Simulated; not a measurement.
What r²SCAN and PBE0 cost for C2H3AlF2Zn

C2H3AlF2Zn has 9 atoms, and is taken here as neutral and with spin multiplicity 3, which need not be its ground state. A run at the PBE0/def2-SVPD level (168 basis functions) finished in 18 s, on 2 threads of an Arm Neoverse V1. Every run below took under a minute.

Neighbour distances include: Zn–Al 2.77 Å, Al–F 1.67 Å, Al–C 1.93 Å, C–C 1.34 Å. Single point, computed with an electronic-structure code. Settings: def2-SVPD (168 functions); unrestricted. PBE0 took 18 s on 2 threads of an Arm Neoverse V1. Result: energy −2298.38232 hartree.

Another geometry was used too. Neighbour distances include: Zn–Al 2.50 Å, Al–F 1.66 to 1.67 Å, Al–C 1.97 Å, C–C 1.33 Å. Single point, run with an electronic-structure code. Settings: def2-SVP (120 functions); unrestricted; no search from other starts. r²SCAN-D4 took 6.9 s on 2 threads of an Arm Neoverse V1. Result: energy −2298.81848 hartree.

The PBE0/def2-SVPD run was launched with:
    dft run input.yaml --threads 2 --pin off --max-ram 4350MiB --events-out events.jsonl --progress --plain --runs-dir runs

Each time is the wall time of a single run on a host shared with other jobs, which makes it rough. The times of the program are those of a development build of December 2026. Unless noted, its times include a search for a lower state from other starts. Results belong to these settings; their convergence is not shown here.
